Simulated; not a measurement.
C2H8GaNO: results and run times by method

C2H8GaNO has 13 atoms, and is taken here with a charge of +1 and with spin multiplicity 2. A run at the CCSD(T)/def2-TZVPP level (284 basis functions) took 39 s, on one NVIDIA H100 GPU and 2 threads of an AMD EPYC 7R13 (Zen 3). Every run below took under a minute.

Neighbour distances include: Ga–O 1.79 Å, Ga–N 1.82 Å, Ga–C 1.95 Å, C–O 1.40 Å. Single points, run with an electronic-structure code. Settings: unrestricted. Hardware for each run: one NVIDIA H100 GPU and 2 threads of an AMD EPYC 7R13 (Zen 3).

Method     Basis                       Energy (hartree)  Correlation energy (hartree)  Wall time  Notes
PBE-D4     def2-TZVPP (284 functions)  −2135.12279       –                             15 s
r²SCAN-D4  def2-TZVPP (284 functions)  −2135.53995       –                             14 s
B3LYP-D4   def2-TZVPP (284 functions)  −2135.72966       –                             8.5 s
PBE0-D4    def2-TZVPP (284 functions)  −2135.16496       –                             12 s
ωB97M-V    def2-TZVPP (284 functions)  −2135.44292       –                             32 s
B2PLYP     def2-TZVPP (284 functions)  −2135.11271       –                             23 s       13 frozen orbitals
MP2        def2-QZVPP (557 functions)  −2134.12346       −1.28285                      34 s       13 frozen orbitals
CCSD(T)    def2-TZVPP (284 functions)  −2133.84934       −1.05973                      39 s       13 frozen orbitals

No ratio to PBE-D4/def2-TZVPP is drawn for the higher levels, because of different settings or searches for a lower state. A busy host probably lengthened several of these runs.

The CCSD(T)/def2-TZVPP run was launched with:
    dft run in.yaml --threads 2 --pin off --events-out ev --progress --plain --max-ram 32768MiB --backend cuda --devices 0, --max-vram 18GiB

Times are wall-clock times, each measured once on a host shared with other jobs, which makes it rough. Other jobs may have used the GPU too. The program was a development build of December 2026, and later builds may differ in speed. Unless noted, its times include a search for a lower state from other starts. The results hold for the settings shown, and need not be converged.
